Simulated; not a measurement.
# How long does CCSD(T) take for WO3Cl?

WO3Cl has 5 atoms, and is taken here as neutral and with spin multiplicity 2. A run at the CCSD(T)/def2-SVPD level (131 basis functions) needed 2.6 min, on 4 threads of an Arm Neoverse V1, building on an earlier run.

Neighbour distances: W–Cl 2.37 Å, W–O 1.75 Å. Single points, run with an electronic-structure code. Settings: unrestricted; no search from other starts; core potential; started from an earlier run. Hardware for each run: 4 threads of an Arm Neoverse V1.
- PBE-D4 (def2-TZVPD, 209 functions): 7.0 s; energy −752.87553 hartree
- r²SCAN-D4 (def2-TZVPD, 209 functions): 31 s; energy −753.13036 hartree
- PBE0-D4 (def2-TZVPD, 209 functions): 22 s; energy −752.80292 hartree
- CCSD(T) (def2-SVPD, 131 functions; 8 frozen orbitals): 2.6 min; energy −751.33678 hartree, correlation energy −1.11391 hartree

No ratio to PBE-D4/def2-TZVPD is drawn for r²SCAN-D4/def2-TZVPD, PBE0-D4/def2-TZVPD or CCSD(T)/def2-SVPD, because of different settings or a start from an earlier run. ⟨S²⟩ of the unrestricted determinant reaches 1.12, against 0.75 for a pure spin state.

The CCSD(T)/def2-SVPD run was launched with `dft run in.yaml --threads 4 --pin off --events-out ev --progress --plain --max-ram 3916MiB`.

Times are wall-clock times, each measured once on a shared host, where other jobs can slow it. The times of the program are those of a development build of December 2026. Results belong to these settings; their convergence is not shown here.
